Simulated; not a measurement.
# Timings for Ti2Ni: PBE and r²SCAN

The system is a crystal of composition Ti2Ni. A run at the r²SCAN level (6 atoms, 12×12×6 k mesh) took 2.8 min, on 1 thread of an Intel Xeon at 2.7 GHz. Every run below took under five minutes.

Cell: 6 atoms, space group P6_3/mmc, edges of 4.328, 4.328 and 5.503 Å, angles of 90°, 90° and 120°, 14.88 Å³ per atom. Single points with forces, stress and populations, run with an electronic-structure code. Settings: a 12×12×6 k mesh; spin-polarised. Each one ran with 1 thread of an Intel Xeon at 2.7 GHz.

| Method | Basis | Gap (eV) | Pressure (GPa) | Net moment (μB) | Wall time | Notes |
| --- | --- | --- | --- | --- | --- | --- |
| PBE | PAW, 420 eV | none | 0.0 | 1.81 | 4.0 min | also bands on a path, DOS, Bader charges and fields on a grid |
| r²SCAN | PAW, 500 eV | none | −2.3 | 2.29 | 2.8 min |  |

No cost ratio is given, since the runs differ in settings.

The r²SCAN run was launched with `dft run input.yaml --threads 1 --pin off --max-ram 2560MiB --backend cpu --events-out ev --progress --plain --runs-dir out`.

Times are wall-clock times, each measured once on a shared host, where other jobs can slow it. The times of the program are those of a development build of December 2026. With spin, its times can include a search for a lower state. Some runs may not have reached the lowest state. The results hold for the settings shown, and need not be converged.
